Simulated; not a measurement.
# How long does r²SCAN take for AlSi2HF?

AlSi2HF (SMILES [F][AlH][Si]#[Si-]) has 5 atoms, and is taken here with a charge of −1 and with spin multiplicity 1. A run at the r²SCAN-D4/def2-SVPD level (103 basis functions) took 3.0 s, on 1 thread of an Arm Neoverse V1.

Neighbour distances: Si–Si 2.06 Å, Al–Si 2.36 Å, Al–F 1.69 Å, Al–H 1.62 Å. Single points, computed with an electronic-structure code. Each run used 1 thread of an Arm Neoverse V1.

| Method | Basis | Energy (hartree) | Wall time | Notes |
| --- | --- | --- | --- | --- |
| r²SCAN-D4 | def2-SVPD (103 functions) | −921.47727 | 3.0 s | no search from other starts |
| HF | STO-3G (33 functions) | −908.49786 | 0.22 s |  |

No cost ratio is given, since the runs differ in settings.

The r²SCAN-D4/def2-SVPD run was launched with `dft run input.yaml --threads 1 --pin off --max-ram 2610MiB --events-out events.jsonl --progress --plain --runs-dir runs`.

Each time is the wall time of a single run on a shared host, where other jobs can slow it. The times of the program are those of a development build of December 2026. Unless noted, its times include a search for a lower state from other starts. Results belong to these settings; their convergence is not shown here.
